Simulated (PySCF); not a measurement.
CeH18O9 at 4 levels of theory: results, times and hardware

CeH18O9 has 28 atoms, and is taken here with a charge of +3 and with spin multiplicity 1. A run at the PBE0 level (249 basis functions) needed 2.3 min in PySCF, on 4 threads of an Intel Xeon 6975P-C (Granite Rapids), building on an earlier run. Every run below took under five minutes.

Neighbour distances: Ce–O 2.56 to 2.63 Å, O–H 0.97 Å. Single points with forces, run with PySCF 2.14.0. Settings: Ce lcecp-1-SVP with ECP47, O def2-SVP, H def2-SVP (249 functions); density fitting; one f electron in the core, outside the multiplicity; started from an earlier run. Each one ran with 4 threads of an Intel Xeon 6975P-C (Granite Rapids).

Method     Energy (hartree)  HOMO–LUMO gap (eV)  Wall time
revPBE     −718.70138        6.59                51 s
CAM-B3LYP  −718.65198        11.56               2.7 min
PBE0       −718.17561        9.35                2.3 min
ωB97X      −718.76355        13.94               3.0 min

No ratio to revPBE is drawn for CAM-B3LYP, PBE0 or ωB97X, because of a start from an earlier run.

The PBE0 run was launched with:
    OMP_NUM_THREADS=4 python run.py

Times are wall-clock times, each measured once on a host shared with other jobs, which makes it rough. The results hold for the settings shown, and need not be converged.
